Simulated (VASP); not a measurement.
# ZrTlO3: results and run times by method

The system is a crystal of composition ZrTlO3. A run at the r²SCAN level (5 atoms, 8×8×8 k mesh) finished in 2.7 min in VASP, with 1 MPI rank on an Intel Xeon Platinum 8488C (Sapphire Rapids). Every run below took under five minutes.

Cell: 5 atoms, space group Pm-3m, edges of 4.213 Å, angles of 90°, 14.95 Å³ per atom. Single point with fields on a grid, run with VASP 6.6.1. Settings: plane waves to 520 eV with PAW (O, Tl_d, Zr_sv); a 6×6×6 k mesh; no spin polarisation. PBE took 2.0 min with 1 MPI rank on an Intel Xeon Platinum 8488C (Sapphire Rapids). Result: no gap, pressure −1.2 GPa.

Another cell: 5 atoms, space group Pm-3m, edges of 4.049 Å, angles of 90°, 13.27 Å³ per atom. Single point with fields on a grid, computed with VASP 6.6.1. Settings: plane waves to 660 eV with PAW (O, Tl_d, Zr_sv); an 8×8×8 k mesh; no spin polarisation. r²SCAN took 2.7 min with 1 MPI rank on an Intel Xeon Platinum 8488C (Sapphire Rapids). Result: no gap, pressure 14.9 GPa.

The time of r²SCAN includes a first step with PBE, which took 42 s.

Each step of the r²SCAN run was launched with `mpirun -np 1 vasp_std > vasp.out`.

Each time is the wall time of a single run on a host shared with other jobs, which makes it rough. Results belong to these settings; their convergence is not shown here.
